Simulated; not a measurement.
# The cost of calculations on C4H7GaO2

C4H7GaO2 (SMILES CC1=[O+][GaH2-][O]C=C1) has 14 atoms, and is taken here as neutral and with spin multiplicity 1. A run at the CCSD(T)/def2-SVP level (151 basis functions) took 46 s, on 4 threads of an Arm Neoverse V2.

Neighbour distances include: Ga–O 1.95 to 1.96 Å, C–O 1.27 to 1.28 Å, C–C 1.40 to 1.50 Å, Ga–H 1.56 Å. Single points, run with an electronic-structure code. Each one ran with 4 threads of an Arm Neoverse V2.
- MP2 (def2-TZVPP, 332 functions; 15 frozen orbitals): 9.9 s; energy −2230.02692 hartree, correlation energy −1.33615 hartree
- CCSD(T) (def2-SVP, 151 functions; 15 frozen orbitals): 46 s; energy −2229.27490 hartree, correlation energy −1.18402 hartree

No ratio is drawn from the two times, since the runs differ in settings.

Another geometry was used too. Neighbour distances include: Ga–O 1.92 to 1.93 Å, C–O 1.27 Å, C–C 1.38 to 1.50 Å, Ga–H 1.54 Å. Single point, computed with an electronic-structure code. Settings: def2-SVP (151 functions); no search from other starts. r²SCAN-D4 took 2.2 s on 4 threads of an Arm Neoverse V2. Result: energy −2231.33726 hartree.

The CCSD(T)/def2-SVP run was launched with `dft run input.yaml --threads 4 --pin off --max-ram 7830MiB --events-out events.jsonl --progress --plain --runs-dir runs`.

Times are wall-clock times, each measured once on a shared host, where other jobs can slow it. The program was a development build of December 2026, and later builds may differ in speed. Unless noted, its times include a search for a lower state from other starts. Results belong to these settings; their convergence is not shown here.
